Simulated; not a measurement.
# C3H6F: results and run times by method

C3H6F (SMILES C1CC1.[F-]) has 10 atoms, and is taken here with a charge of −1 and with spin multiplicity 1. A run at the CCSD(T)/def2-TZVPPD level (253 basis functions) took 67 s, on 4 threads of an Intel Xeon Platinum 8488C (Sapphire Rapids). Every run below took under five minutes.

Neighbour distances: C–C 1.50 Å, C–H 1.08 to 1.09 Å. No bond of normal length joins F and C3H6, which come within 2.35 Å. Single points, computed with an electronic-structure code. Each run used 4 threads of an Intel Xeon Platinum 8488C (Sapphire Rapids).

| Method | Basis | Energy (hartree) | Correlation energy (hartree) | HOMO–LUMO gap (eV) | Wall time | Notes |
| --- | --- | --- | --- | --- | --- | --- |
| BLYP-D4 | def2-TZVPPD (253 functions) | −217.79122 | – | – | 1.4 s |  |
| PBE-D4 | def2-TZVPPD (253 functions) | −217.59706 | – | – | 1.2 s |  |
| B97M-V | def2-TZVPPD (253 functions) | −217.81475 | – | – | 4.0 s |  |
| r²SCAN-D4 | def2-TZVPPD (253 functions) | −217.73164 | – | – | 1.9 s |  |
| HF | STO-3G (26 functions) | −213.29990 | – | – | 0.10 s |  |
| B3LYP-D4 | def2-TZVPPD (253 functions) | −217.86957 | – | – | 1.6 s |  |
| HSE06-D4 | def2-TZVPPD (253 functions) | −217.59678 | – | – | 1.6 s |  |
| PBE0-D4 | def2-TZVPPD (253 functions) | −217.60919 | – | 4.85 | 1.6 s |  |
| B2PLYP | def2-TZVPPD (253 functions) | −217.68346 | – | – | 3.5 s | 4 frozen orbitals |
| MP2 | def2-QZVPPD (453 functions) | −217.44469 | −0.86452 | – | 15 s | 4 frozen orbitals |
| CCSD(T) | def2-TZVPPD (253 functions) | −217.43804 | −0.86659 | – | 67 s | 4 frozen orbitals |

With matching settings and hardware, PBE0-D4/def2-TZVPPD took about 1.3 times as long as PBE-D4/def2-TZVPPD, B2PLYP/def2-TZVPPD about 2.9 times and CCSD(T)/def2-TZVPPD about 56 times. No ratio to PBE-D4/def2-TZVPPD is drawn for MP2/def2-QZVPPD, since the runs differ in settings.

The CCSD(T)/def2-TZVPPD run was launched with `dft run in.yaml --threads 4 --pin off --events-out ev --progress --plain --max-ram 9574MiB`.

Times are wall-clock times, each measured once on a host shared with other jobs, which makes it rough. The program was a development build of December 2026, and later builds may differ in speed. Unless noted, its times include a search for a lower state from other starts. The results hold for the settings shown, and need not be converged.
